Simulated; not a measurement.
# C5H12B2: results and run times by method

C5H12B2 has 19 atoms, and is taken here as neutral and with spin multiplicity 1. A run at the CCSD(T)/def2-SVP level (158 basis functions) took 93 s, on 2 threads of an Arm Neoverse V1. Every run below took under five minutes.

Neighbour distances include: C–C 1.53 to 1.59 Å, B–C 1.54 to 1.74 Å, B–B 1.79 Å, C–H 1.10 to 1.11 Å. Single points, computed with an electronic-structure code. Hardware for each run: 2 threads of an Arm Neoverse V1.
- PBE0 (def2-SVPD, 236 functions; also forces): 16 s; energy −246.94695 hartree, HOMO–LUMO gap 7.29 eV, dipole 1.79 D
- MP2 (def2-TZVPP, 385 functions; 7 frozen orbitals): 26 s; energy −246.81274 hartree, correlation energy −1.09614 hartree
- CCSD(T) (def2-SVP, 158 functions; 7 frozen orbitals): 93 s; energy −246.47738 hartree, correlation energy −1.01924 hartree

No ratio to PBE0/def2-SVPD is drawn for MP2/def2-TZVPP or CCSD(T)/def2-SVP, since the runs differ in settings.

The CCSD(T)/def2-SVP run was launched with `dft run input.yaml --threads 2 --pin off --max-ram 5220MiB --events-out events.jsonl --progress --plain --runs-dir runs`.

Each time is the wall time of a single run on a host shared with other jobs, which makes it rough. The program was a development build of December 2026, and later builds may differ in speed. Unless noted, its times include a search for a lower state from other starts. Results belong to these settings; their convergence is not shown here.
